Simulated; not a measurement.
# InSi46C48: results and run times by method

The system is a supercell of composition InSi46C48. A run at the HSE06 level (95 atoms, 1×1×1 shifted k mesh) took 57 s, on one NVIDIA H100 GPU and 4 threads of an AMD EPYC 7R13 (Zen 3). Every run below took under a minute.

Cell: 95 atoms, edges of 9.234, 10.663 and 10.076 Å, angles of 90°, 10.44 Å³ per atom. Single point with forces, populations and analysis of states, run with an electronic-structure code. Settings: plane waves to 420 eV with PAW; a 1×1×1 shifted k mesh; spin-polarised; symmetry off. HSE06 took 57 s on one NVIDIA H100 GPU and 4 threads of an AMD EPYC 7R13 (Zen 3). Result: largest force 0.484 eV/Å.

At one k point in this cell, the results of HSE06 may be off.

Starting cell: 95 atoms, edges of 9.234, 10.663 and 10.076 Å, angles of 90°, 10.44 Å³ per atom. Its atoms' positions may differ from those above. Relaxation of the atoms, computed with an electronic-structure code. Further output: populations. Settings: plane waves to 420 eV with PAW; a 1×1×1 shifted k mesh; spin-polarised; symmetry off. PBEsol took 34 s on one NVIDIA GB300 GPU and 8 threads of an Arm Neoverse V2. Result: gap 0.39 eV, net moment 1.00 μB.

The HSE06 run was launched with `dft run in.yaml --threads 4 --pin off --max-ram 38950MiB --runs-dir r --events-out ev --progress --plain --backend cuda --devices 0, --max-vram 37GiB`.

Times are wall-clock times, each measured once on a host shared with other jobs, which makes it rough. Other jobs may have used the GPU too. The times of the program are those of a development build of December 2026. With spin, its times can include a search for a lower state. Gaps lie between the cell's highest filled and lowest empty level on the k mesh. Some runs may not have reached the lowest state. Results belong to these settings; their convergence is not shown here.
